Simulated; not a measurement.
# How long does r²SCAN take for OsAl2?

The system is a crystal of composition OsAl2. A relaxation of cell and atoms at the r²SCAN+rVV10 level (9 atoms, 8×4×4 k mesh) took 89 s, on 4 threads of an Arm Neoverse V1. Every run below took under five minutes.

Starting cell: 9 atoms, space group P-62m, edges of 3.065, 7.033 and 7.033 Å, angles of 60°, 90° and 90°, 14.59 Å³ per atom. Relaxation of cell and atoms, computed with an electronic-structure code. Further output: fields on a grid. Settings: plane waves to 500 eV with PAW; an 8×4×4 k mesh; no spin polarisation. r²SCAN+rVV10 took 89 s on 4 threads of an Arm Neoverse V1. Result: relaxed volume 14.54 Å³/atom, no gap.

Starting cell: 9 atoms, edges of 3.727, 6.195 and 6.195 Å, angles of 60.1°, 90° and 90°, 13.78 Å³ per atom. Relaxation of cell and atoms, computed with an electronic-structure code. Settings: plane waves to 420 eV with PAW; a 6×4×4 k mesh; no spin polarisation. PBEsol took 75 s on 4 threads of an Arm Neoverse V1. Result: relaxed volume 14.59 Å³/atom, no gap.

The r²SCAN+rVV10 run was launched with `dft run input.yaml --threads 4 --pin off --max-ram 4608MiB --backend cpu --events-out ev --progress --plain --runs-dir out`.

Times are wall-clock times, each measured once on a host shared with other jobs, which makes it rough. The times of the program are those of a development build of December 2026. Results belong to these settings; their convergence is not shown here.
